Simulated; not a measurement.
# What PBE and r²SCAN cost for Pt12

The system is a supercell of composition Pt12. A relaxation of the atoms and part of the cell at the r²SCAN+rVV10 level (12 atoms, 24×24×4 k mesh) needed 10 min, on 6 threads of an Intel Xeon at 2.5 GHz (Skylake/Cascade Lake).

Starting cell: 12 atoms, edges of 2.775, 2.775 and 27.192 Å, angles of 90°, 90° and 120°, 15.11 Å³ per atom. Relaxation of the atoms and part of the cell, computed with an electronic-structure code. Settings: plane waves to 500 eV with PAW (an earlier set); a 24×24×4 k mesh; no spin polarisation. r²SCAN+rVV10 took 10 min on 6 threads of an Intel Xeon at 2.5 GHz (Skylake/Cascade Lake). Result: relaxed volume 15.10 Å³/atom, no gap.

Another structure of this composition: 12 atoms, edges of 2.807, 2.807 and 27.491 Å, angles of 90°, 90° and 120°, 15.63 Å³ per atom. Single point with forces and fields on a grid, computed with an electronic-structure code. Settings: plane waves to 420 eV with fully relativistic PAW; an 18×18×3 k mesh; noncollinear spin. PBE+SOC took 3.9 min on 4 threads of an Intel Xeon Platinum 8375C (Ice Lake). Result: no gap.

The r²SCAN+rVV10 run was launched with `dft run input.yaml --threads 6 --pin off --max-ram 18432MiB --backend cpu --events-out ev --progress --plain --runs-dir out`.

Each time is the wall time of a single run on a host shared with other jobs, which makes it rough. The program was a development build of December 2026, and later builds may differ in speed. With spin, its times can include a search for a lower state. Results belong to these settings; their convergence is not shown here.
